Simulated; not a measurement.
# Timings for CH3FMgS: HF and r²SCAN

CH3FMgS (SMILES [F][Mg][CH2]S) has 7 atoms, and is taken here as neutral and with spin multiplicity 1. A run at the r²SCAN-D4/def2-SVP level (79 basis functions) took 3.9 s, on 1 thread of an Intel Xeon at 2.5 GHz (Skylake/Cascade Lake).

Neighbour distances include: C–S 1.79 Å, Mg–F 1.73 Å, Mg–C 2.14 Å, S–H 1.33 Å. Single points, run with an electronic-structure code. Each one ran with 1 thread of an Intel Xeon at 2.5 GHz (Skylake/Cascade Lake).

| Method | Basis | Energy (hartree) | Wall time | Notes |
| --- | --- | --- | --- | --- |
| r²SCAN-D4 | def2-SVP (79 functions) | −737.62609 | 3.9 s | no search from other starts |
| HF | STO-3G (31 functions) | −727.45452 | 0.30 s |  |

No cost ratio is given, since the runs differ in settings.

The r²SCAN-D4/def2-SVP run was launched with `dft run input.yaml --threads 1 --pin off --max-ram 2610MiB --events-out events.jsonl --progress --plain --runs-dir runs`.

Each time is the wall time of a single run on a host shared with other jobs, which makes it rough. The times of the program are those of a development build of December 2026. Unless noted, its times include a search for a lower state from other starts. The results hold for the settings shown, and need not be converged.
